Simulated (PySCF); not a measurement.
# C3H10BP at 5 levels of theory: results, times and hardware

C3H10BP (SMILES C=C(C)[BH2-][PH3+]) has 15 atoms, and is taken here as neutral and with spin multiplicity 1. An NMR calculation at the B3LYP/pcSseg-1 level (142 basis functions) took 17 s in PySCF, on 1 thread of an Arm Neoverse V1. Every run below took under a minute.

Neighbour distances include: B–P 1.95 Å, C–C 1.34 to 1.50 Å, B–C 1.61 Å, P–H 1.42 Å. NMR calculations, run with PySCF 2.14.0 (with in-house routines). Settings: pcSseg-1 (142 functions); density fitting. Hardware for each run: 1 thread of an Arm Neoverse V1.
- BP86: 21 s; mean C shielding 74.9 ppm, mean H shielding 27.94 ppm, HOMO–LUMO gap 4.70 eV
- PBE: 21 s; mean C shielding 75.3 ppm, mean H shielding 27.87 ppm, HOMO–LUMO gap 4.68 eV
- B3LYP: 17 s; mean C shielding 73.4 ppm, mean H shielding 28.17 ppm, HOMO–LUMO gap 6.23 eV
- PBE0: 18 s; mean C shielding 78.8 ppm, mean H shielding 28.00 ppm, HOMO–LUMO gap 6.65 eV
- WP04: 16 s; mean C shielding 67.8 ppm, mean H shielding 28.57 ppm, HOMO–LUMO gap 5.77 eV

At the same numerical settings on the same kind of machine, PBE0 took about 0.85 times as long as PBE. A ratio under one can come from fewer iterations or a quieter host.

Each time is the wall time of a single run on a shared host, where other jobs can slow it. Results belong to these settings; their convergence is not shown here.
